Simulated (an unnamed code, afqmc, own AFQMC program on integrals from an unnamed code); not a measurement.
# The cost of calculations on CH3Si

CH3Si has 5 atoms, and is taken here as neutral and with spin multiplicity 2. A run at the CCSD(T)/def2-TZVPP level (115 basis functions) took 21 s in the unnamed code, on 1 thread of an Arm Neoverse V1.

Neighbour distances: Si–C 1.67 Å, Si–H 1.48 Å, C–H 1.07 Å. Single points, run with the unnamed code.

| Method | Basis | Energy (hartree) | Correlation energy (hartree) | Wall time | Hardware | Notes |
| --- | --- | --- | --- | --- | --- | --- |
| PBE | cc-pVDZ (47 functions) | −329.04454 | – | 0.45 s | 1 thread, AMD EPYC 9R45 (Zen 5) | unrestricted |
| r²SCAN | cc-pVDZ (47 functions) | −329.20408 | – | 1.1 s | 1 thread, AMD EPYC 9R45 (Zen 5) | unrestricted |
| HF | cc-pVDZ (47 functions) | −328.42503 | – | 0.24 s | 1 thread, AMD EPYC 9R45 (Zen 5) | unrestricted |
| B3LYP | cc-pVDZ (47 functions) | −329.27676 | – | 0.60 s | 1 thread, AMD EPYC 9R45 (Zen 5) | unrestricted |
| PBE0 | cc-pVDZ (47 functions) | −329.07950 | – | 0.66 s | 1 thread, AMD EPYC 9R45 (Zen 5) | unrestricted |
| ωB97M-V | cc-pVDZ (47 functions) | −329.20289 | – | 2.1 s | 1 thread, AMD EPYC 9R45 (Zen 5) | unrestricted |
| B2PLYP | cc-pVDZ (47 functions) | −329.07776 | – | 0.84 s | 1 thread, AMD EPYC 9R45 (Zen 5) | 6 frozen orbitals; unrestricted |
| MP2 | def2-QZVPP (217 functions) | −328.71535 | −0.25354 | 28 s | 1 thread, Arm Neoverse V1 | 6 frozen orbitals; unrestricted |
| RPA@PBE | cc-pVDZ (47 functions) | −328.79159 | −0.39436 | 0.69 s | 1 thread, AMD EPYC 9R45 (Zen 5) | 6 frozen orbitals; unrestricted |
| SC-NEVPT2(9,6) | 6-31G (28 functions) | −328.46690 | – | 0.24 s | 1 thread, AMD EPYC 9R45 (Zen 5) | frozen core; restricted open-shell |
| CCSD(T) | cc-pVDZ (47 functions) | −328.66890 | −0.24387 | 1.7 s | 1 thread, AMD EPYC 9R45 (Zen 5) | 6 frozen orbitals; unrestricted |
| CCSD(T) | def2-TZVPP (115 functions) | −328.74403 | −0.29291 | 21 s | 1 thread, Arm Neoverse V1 | 6 frozen orbitals; unrestricted |
| CCSDT(Q) | cc-pVDZ (47 functions) | −328.67184 | −0.24681 | 19 s | 1 thread, AMD EPYC 9R45 (Zen 5) | 6 frozen orbitals; unrestricted |

No ratio to PBE/cc-pVDZ is drawn for the higher levels, because of different hardware or settings or searches for a lower state. ⟨S²⟩ of the unrestricted determinant reaches 1.16, against 0.75 for a pure spin state. CCSDT(Q)/cc-pVDZ lies 2.94 millihartree below CCSD(T)/cc-pVDZ. The T1 diagnostic reaches 0.068, so coupled cluster is less dependable here than usual.

Another geometry was used too. Neighbour distances: Si–C 1.68 Å, Si–H 1.49 Å, C–H 1.08 Å. Single point, computed with afqmc (an in-house AFQMC program). Settings: def2-TZVP (86 functions); unrestricted; 11 correlated electrons; integrals made beforehand; AFQMC/HF (phaseless, with the HF trial state; statistical error 0.94 millihartree). Result: energy −328.73775 hartree.

The geometry is the same as just above. Single points, computed with the unnamed code. Settings: unrestricted.

| Method | Basis | Energy (hartree) | Correlation energy (hartree) | Wall time | Hardware | Notes |
| --- | --- | --- | --- | --- | --- | --- |
| PBE | def2-TZVP (86 functions) | −329.07397 | – | 1.3 s | 1 thread, AMD EPYC 7R13 (Zen 3) |  |
| CCSD(T) | def2-TZVPP (115 functions) | −328.74389 | −0.29287 | 10 s | 1 × NVIDIA H100 + 1 thread, AMD EPYC 7R13 (Zen 3) | 6 frozen orbitals |
| CCSDT(Q) | def2-TZVP (86 functions) | −328.73800 | −0.28771 | 17 s | 1 × NVIDIA H100 + 1 thread, AMD EPYC 7R13 (Zen 3) | 6 frozen orbitals |

No ratio to PBE/def2-TZVP is drawn for CCSD(T)/def2-TZVPP or CCSDT(Q)/def2-TZVP, since the runs differ in hardware or settings. ⟨S²⟩ of the unrestricted determinant reaches 1.16, against 0.75 for a pure spin state. The T1 diagnostic reaches 0.069, so coupled cluster is less dependable here than usual.

Neighbour distances at the start: Si–C 1.75 Å, Si–H 1.46 Å, C–H 1.08 Å. Geometry optimisation, run with the unnamed code. Settings: def2-SVP (47 functions); unrestricted. PBE0 took 6.0 s on one NVIDIA H100 GPU and 1 thread of an AMD EPYC 7R13 (Zen 3). Result: energy −328.96038 hartree, dipole 0.60 D.

The CCSD(T)/def2-TZVPP (CPU) run was launched with `dft run in.yaml --threads 1 --pin off --events-out ev --progress --plain --max-ram 1843MiB`.

Times are wall-clock times, each measured once on a host shared with other jobs, which makes it rough. Other jobs may have used the GPU too. The times of the unnamed code are those of a development build of December 2026. Unless noted, its times include a search for a lower state from other starts. Results belong to these settings; their convergence is not shown here.
